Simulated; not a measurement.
# The cost of calculations on C14H14N2O2Ti

C14H14N2O2Ti has 33 atoms, and is taken here with a charge of +1 and with spin multiplicity 2. A run at the PBE-QIDH/def2-TZVP level (687 basis functions) needed 11 s, on one NVIDIA H100 GPU and 2 threads of an AMD EPYC 7R13 (Zen 3), building on an earlier run. Every run below took under a minute.

Neighbour distances include: Ti–N 1.96 Å, Ti–C 2.37 to 2.44 Å, C–O 1.19 Å, C–N 1.21 Å. Single points, run with an electronic-structure code. Settings: def2-TZVP (687 functions); unrestricted; no search from other starts; density fitting. Each one ran with one NVIDIA H100 GPU and 2 threads of an AMD EPYC 7R13 (Zen 3).
- PBE-D4 (started from an earlier run): 8.5 s; energy −1650.38478 hartree
- PBE0-D4: 10 s; energy −1650.40531 hartree
- PBE-QIDH (23 frozen orbitals; started from an earlier run): 11 s; energy −1650.10497 hartree

No ratio to PBE-D4 is drawn for PBE0-D4 or PBE-QIDH, because of different settings or a start from an earlier run.

The PBE-QIDH run was launched with `dft run in.yaml --threads 2 --pin off --events-out ev --progress --plain --max-ram 22528MiB --backend cuda --devices 0, --max-vram 18GiB`.

Each time is the wall time of a single run on a shared host, where other jobs can slow it. Other jobs may have used the GPU too. The program was a development build of December 2026, and later builds may differ in speed. The results hold for the settings shown, and need not be converged.
